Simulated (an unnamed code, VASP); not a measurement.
# Timings for LiTiO2: PBE and r²SCAN

The system is a crystal of composition LiTiO2. A run at the r²SCAN level (4 atoms, 10×10×10 k mesh) finished in 6.1 min in VASP, with 1 MPI rank on an AMD EPYC 7R13 (Zen 3).

Starting cell: 4 atoms, space group R-3m, edges of 5.265 Å, angles of 32.2°, 9.21 Å³ per atom. Relaxation of cell and atoms, computed with the unnamed code. Further output: populations and fields on a grid. Settings: plane waves to 420 eV with PAW; an 18×18×18 k mesh; spin-polarised; PBE. Result: relaxed volume 9.17 Å³/atom, no gap.

Another cell: 4 atoms, space group R-3m, edges of 2.883, 2.883 and 5.056 Å, angles of 73.4°, 106.6° and 120°, 8.59 Å³ per atom. Single point with forces and stress, run with VASP 6.6.1. Settings: plane waves to 520 eV with PAW (Li_sv, O, Ti_sv); a 10×10×10 k mesh; no spin polarisation. r²SCAN took 6.1 min with 1 MPI rank on an AMD EPYC 7R13 (Zen 3). Result: no gap, largest force 2.380 eV/Å.

The forces show that the atoms are well away from equilibrium. The time of r²SCAN includes a first step with PBE, which took 64 s. A busy host probably lengthened the run of r²SCAN.

Each step of the r²SCAN run was launched with `mpirun -np 1 vasp_std > vasp.out`.

Times are wall-clock times, each measured once on a shared host, where other jobs can slow it. The unnamed code was a development build of December 2026. Some runs may not have reached the lowest state. The results hold for the settings shown, and need not be converged.
